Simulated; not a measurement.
# What PBEsol and HSE06 cost for Al48CN47

The system is a supercell of composition Al48CN47 with a charge of +1 per cell. A run at the HSE06 level (96 atoms, 1×1×1 shifted k mesh) needed 27 s, on one NVIDIA GB200 GPU and 8 threads of an Arm Neoverse V2.

Cell: 96 atoms, edges of 9.341, 10.787 and 9.967 Å, angles of 90°, 10.46 Å³ per atom. Single point with forces, populations and analysis of states, run with an electronic-structure code. Settings: plane waves to 420 eV with PAW; a 1×1×1 shifted k mesh; spin-polarised; symmetry off. HSE06 took 27 s on one NVIDIA GB200 GPU and 8 threads of an Arm Neoverse V2. Result: gap 1.48 eV, largest force 0.745 eV/Å, net moment 2.00 μB.

The forces show that the atoms are well away from equilibrium.

Starting cell: 96 atoms, edges of 9.341, 10.787 and 9.967 Å, angles of 90°, 10.46 Å³ per atom. Its atoms' positions may differ from those above. Relaxation of the atoms, computed with an electronic-structure code. Further output: populations. Settings: plane waves to 420 eV with PAW; a 1×1×1 shifted k mesh; no spin polarisation; symmetry off. PBEsol took 11 s on one NVIDIA GB300 GPU and 8 threads of an Arm Neoverse V2. Result: gap 0.12 eV.

The HSE06 run was launched with `dft run in.yaml --threads 8 --pin off --max-ram 118750MiB --runs-dir r --events-out ev --progress --plain --backend cuda --devices 0, --max-vram 170GiB`.

Each time is the wall time of a single run on a shared host, where other jobs can slow it. Other jobs may have used the GPU too. The program was a development build of December 2026, and later builds may differ in speed. With spin, its times can include a search for a lower state. Gaps lie between the cell's highest filled and lowest empty level on the k mesh. The results hold for the settings shown, and need not be converged.
